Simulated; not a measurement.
# The cost of calculations on AlHOF3

AlHOF3 has 6 atoms, and is taken here as neutral and with spin multiplicity 2. A geometry optimisation at the B3LYP/def2-SVP level (79 basis functions) finished in 1.9 min, on 2 threads of an Arm Neoverse V2. Every run below took under five minutes.

Neighbour distances at the start: Al–F 1.64 to 1.67 Å, O–H 0.98 Å. No bond of normal length joins AlF3 and HO, which come within 2.06 Å. Geometry optimisation, computed with an electronic-structure code. Settings: def2-SVP (79 functions); unrestricted. B3LYP took 1.9 min on 2 threads of an Arm Neoverse V2. Result: energy −617.59171 hartree, dipole 3.30 D.

Neighbour distances at the start: Al–F 1.66 to 1.68 Å, O–H 0.99 Å. No bond of normal length joins AlF3 and HO, which come within 2.16 Å. Geometry optimisation, run with an electronic-structure code. Settings: def2-SVP (79 functions); unrestricted. PBE took 96 s on 2 threads of an Arm Neoverse V1. Result: energy −617.07575 hartree, dipole 3.02 D.

The B3LYP run was launched with `dft run input.yaml --threads 2 --pin off --max-ram 3072MiB --backend cpu --events-out ev --progress --plain --runs-dir out`.

Each time is the wall time of a single run on a host shared with other jobs, which makes it rough. The times of the program are those of a development build of December 2026. Unless noted, its times include a search for a lower state from other starts. The results hold for the settings shown, and need not be converged.
